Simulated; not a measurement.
# What PBE and MP2 cost for W3Se5

W3Se5 has 8 atoms, and is taken here as neutral and with spin multiplicity 1. A run at the MP2/def2-SVP level (256 basis functions) needed 60 s, on 4 threads of an Arm Neoverse V1, building on an earlier run. Every run below took under five minutes.

Neighbour distances: W–W 2.33 to 2.85 Å, W–Se 2.39 to 2.71 Å. Single points, computed with an electronic-structure code. Settings: no search from other starts; core potential; started from an earlier run. Hardware for each run: 4 threads of an Arm Neoverse V1.
- PBE-D4 (def2-SVP, 256 functions): 15 s; energy −12206.33596 hartree, HOMO–LUMO gap 1.59 eV
- r²SCAN-D4 (def2-TZVP, 360 functions): 48 s; energy −12209.53482 hartree, HOMO–LUMO gap 1.81 eV
- PBE0-D4 (def2-SVP, 256 functions): 29 s; energy −12206.49951 hartree, HOMO–LUMO gap 3.03 eV
- MP2 (def2-SVP, 256 functions; 45 frozen orbitals): 60 s; energy −12199.55750 hartree, correlation energy −2.52849 hartree

No ratio to PBE-D4/def2-SVP is drawn for r²SCAN-D4/def2-TZVP, PBE0-D4/def2-SVP or MP2/def2-SVP, because of different settings or a start from an earlier run.

The MP2/def2-SVP run was launched with `dft run in.yaml --threads 4 --pin off --events-out ev --progress --plain --max-ram 6963MiB`.

Each time is the wall time of a single run on a shared host, where other jobs can slow it. The times of the program are those of a development build of December 2026. The results hold for the settings shown, and need not be converged.
